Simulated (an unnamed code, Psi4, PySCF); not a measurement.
# CH3AlCl2O: results and run times by method

CH3AlCl2O (SMILES C[O][Al]([Cl])[Cl]) has 8 atoms, and is taken here as neutral and with spin multiplicity 1. A run at the CCSD(T)/def2-TZVPP level (230 basis functions) took 82 s in the unnamed code, on 4 threads of an Arm Neoverse V1.

Neighbour distances: Al–Cl 2.07 to 2.08 Å, Al–O 1.66 Å, C–O 1.40 Å, C–H 1.09 to 1.10 Å. Single points, computed with the unnamed code. Hardware for each run: 4 threads of an Arm Neoverse V1.

| Method | Basis | Energy (hartree) | Correlation energy (hartree) | HOMO–LUMO gap (eV) | Dipole (D) | Wall time | Notes |
| --- | --- | --- | --- | --- | --- | --- | --- |
| BLYP-D4 | def2-TZVPP (230 functions) | −1278.21706 | – | 5.39 | – | 1.8 s |  |
| revPBE-D4 | def2-TZVPP (230 functions) | −1277.99010 | – | 5.50 | – | 1.8 s |  |
| B97M-V | def2-TZVPP (230 functions) | −1277.92163 | – | 6.07 | – | 8.0 s |  |
| r²SCAN-D4 | def2-TZVPP (230 functions) | −1278.09534 | – | 6.19 | 1.75 | 4.5 s | also forces |
| BHLYP-D4 | def2-TZVPP (230 functions) | −1278.19424 | – | 10.11 | – | 3.0 s |  |
| HSE06-D4 | def2-TZVPP (230 functions) | −1277.67060 | – | 7.03 | – | 3.1 s |  |
| PBE0-D4 | def2-TZVPP (230 functions) | −1277.69799 | – | 7.82 | – | 2.9 s |  |
| B2PLYP | def2-TZVPP (230 functions) | −1277.78289 | – | – | – | 4.4 s | 17 frozen orbitals |
| MP2 | def2-QZVPP (414 functions) | −1276.64691 | −0.92836 | – | – | 14 s | 17 frozen orbitals |
| RPA@PBE | def2-TZVPP (230 functions) | −1277.00443 | −1.38191 | – | – | 3.9 s | 17 frozen orbitals |
| CCSD(T) | def2-TZVPP (230 functions) | −1276.61469 | −0.93442 | – | – | 82 s | 17 frozen orbitals |

On like hardware and at like settings, B2PLYP/def2-TZVPP took about 2.5 times as long as BLYP-D4/def2-TZVPP, RPA@PBE/def2-TZVPP about 2.2 times and CCSD(T)/def2-TZVPP about 46 times. No ratio to BLYP-D4/def2-TZVPP is drawn for r²SCAN-D4/def2-TZVPP or MP2/def2-QZVPP, since the runs differ in settings.

Neighbour distances: Al–Cl 2.07 to 2.08 Å, Al–O 1.66 Å, C–O 1.40 Å, C–H 1.09 to 1.10 Å. The geometry need not be a minimum. Single points, run with the unnamed code.

| Method | Basis | Energy (hartree) | Correlation energy (hartree) | Wall time | Hardware | Notes |
| --- | --- | --- | --- | --- | --- | --- |
| PBE-D4 | def2-TZVPP (230 functions) | −1277.59382 | – | 1.4 s | 4 threads, AMD EPYC 7R13 (Zen 3) |  |
| MP2 | def2-QZVPP (414 functions) | −1276.64690 | −0.92836 | 1.9 s | 1 × NVIDIA H100 + 4 threads, AMD EPYC 7R13 (Zen 3) | 17 frozen orbitals |
| CCSD(T) | def2-TZVPP (230 functions) | −1276.61469 | −0.93442 | 2.0 s | 1 × NVIDIA H100 + 4 threads, AMD EPYC 7R13 (Zen 3) | 17 frozen orbitals |

No ratio to PBE-D4/def2-TZVPP is drawn for MP2/def2-QZVPP or CCSD(T)/def2-TZVPP, since the runs differ in hardware or settings.

Neighbour distances: Al–Cl 2.07 to 2.08 Å, Al–O 1.66 Å, C–O 1.40 Å, C–H 1.09 to 1.10 Å. Single points, computed with PySCF 2.14.0. Settings: def2-TZVPP (230 functions); density fitting. Each run used 4 threads of an Intel Xeon Platinum 8375C (Ice Lake).

| Method | Energy (hartree) | Correlation energy (hartree) | HOMO–LUMO gap (eV) | Dipole (D) | Notes |
| --- | --- | --- | --- | --- | --- |
| PBE-D4 | −1277.59391 | – | 5.41 | 1.69 |  |
| r²SCAN-D4 | −1278.09556 | – | 6.19 | 1.75 |  |
| ωB97M-V | −1278.13938 | – | 11.92 | 1.74 |  |
| PBE-QIDH | −1277.42682 | – | – | – | 17 frozen orbitals |
| MP2 | −1276.53214 | −0.85198 | – | – | 17 frozen orbitals |
| CCSD(T) | −1276.61578 | −0.93562 | – | – | 17 frozen orbitals |

MP2 gives 91 % of the correlation energy of CCSD(T).

Neighbour distances: Al–Cl 2.07 to 2.08 Å, Al–O 1.66 Å, C–O 1.40 Å, C–H 1.09 to 1.10 Å. Single points, run with Psi4 1.11. Settings: density fitting. Hardware for each run: 2 threads of an Intel Xeon Platinum 8259CL (Cascade Lake).

| Method | Basis | Energy (hartree) | Correlation energy (hartree) | HOMO–LUMO gap (eV) | Dipole (D) | Notes |
| --- | --- | --- | --- | --- | --- | --- |
| PBE-D4 | def2-TZVPP (230 functions) | −1277.59390 | – | 5.41 | 1.69 |  |
| r²SCAN-D4 | def2-TZVPP (230 functions) | −1278.09526 | – | 6.20 | 1.76 |  |
| B3LYP-D4 | def2-TZVPP (230 functions) | −1278.30457 | – | 7.30 | 1.76 |  |
| MP2 | def2-QZVPP (414 functions) | −1276.64644 | −0.92799 | – | – | 17 frozen orbitals; density fitting for correlation |
| CCSD(T) | def2-TZVPP (230 functions) | −1276.61578 | −0.93558 | – | – | 17 frozen orbitals; density fitting for correlation |

No ratio to PBE-D4/def2-TZVPP is drawn for the higher levels, since the runs differ in settings.

The CCSD(T)/def2-TZVPP (unnamed code, CPU) run was launched with `dft run in.yaml --threads 4 --pin off --events-out ev --progress --plain --max-ram 10444MiB`.

Each time is the wall time of a single run on a host shared with other jobs, which makes it rough. Other jobs may have used the GPU too. The unnamed code was a development build of December 2026, and later builds may differ in speed. Unless noted, its times include a search for a lower state from other starts. The results hold for the settings shown, and need not be converged.
